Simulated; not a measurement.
Timings for Tl6: PBE, CCSD(T) and more

Tl6 has 6 atoms, and is taken here as neutral and with spin multiplicity 1. A run at the CCSD(T)/def2-SVP level (156 basis functions) took 3.1 min, on 4 threads of an Arm Neoverse V1, building on an earlier run.

Neighbour distances: Tl–Tl 3.02 to 3.07 Å. Single points, run with an electronic-structure code. Settings: no search from other starts; core potential; started from an earlier run. Each run used 4 threads of an Arm Neoverse V1.

Method     Basis                      Energy (hartree)  Correlation energy (hartree)  HOMO–LUMO gap (eV)  Dipole (D)  Wall time  Notes
PBE-D4     def2-TZVP (300 functions)  −1035.52926       –                             0.56                1.42        9.5 s      also forces
r²SCAN-D4  def2-TZVP (300 functions)  −1035.76197       –                             0.71                –           19 s
B3LYP-D4   def2-TZVP (300 functions)  −1035.68130       –                             1.29                –           19 s
HSE06-D4   def2-TZVP (300 functions)  −1035.28231       –                             0.88                –           18 s
PBE0-D4    def2-TZVP (300 functions)  −1035.28173       –                             1.54                –           25 s
MP2        def2-TZVP (300 functions)  −1031.53131       −2.37196                      –                   –           39 s       24 frozen orbitals
CCSD(T)    def2-SVP (156 functions)   −1029.75173       −0.60636                      –                   –           3.1 min    24 frozen orbitals

No ratio to PBE-D4/def2-TZVP is drawn for the higher levels, since the runs differ in settings.

The CCSD(T)/def2-SVP run was launched with:
    dft run in.yaml --threads 4 --pin off --events-out ev --progress --plain --max-ram 4787MiB

Each time is the wall time of a single run on a shared host, where other jobs can slow it. The program was a development build of December 2026, and later builds may differ in speed. The results hold for the settings shown, and need not be converged.
